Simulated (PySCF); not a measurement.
# The cost of calculations on C7H6N2

C7H6N2 (SMILES C#Cc1cnncc1C) has 15 atoms, and is taken here as neutral and with spin multiplicity 1. A TDDFT calculation at the PBE0/def2-SVPD level (228 basis functions) finished in 80 s in PySCF, on 1 thread of an Arm Neoverse N1. Every run below took under five minutes.

Neighbour distances: N–N 1.30 Å, C–N 1.31 to 1.32 Å, C–C 1.20 to 1.49 Å, C–H 1.05 to 1.09 Å. TDDFT calculations with polarisability, run with PySCF 2.14.0 (with in-house routines). Settings: def2-SVPD (228 functions); density fitting. Hardware for each run: 1 thread of an Arm Neoverse N1.

| Method | Lowest singlet excitation (eV) | HOMO–LUMO gap (eV) | Wall time | Notes |
| --- | --- | --- | --- | --- |
| BHandHLYP | 3.85 | 7.25 | 55 s | 3 singlets and 5 triplets; Tamm–Dancoff |
| PBE0 | 3.13 | 4.66 | 80 s | 6 singlets and 2 triplets; also fields on a grid |

No ratio is drawn from the two times, since the runs differ in settings.

Times are wall-clock times, each measured once on a host shared with other jobs, which makes it rough. Results belong to these settings; their convergence is not shown here.
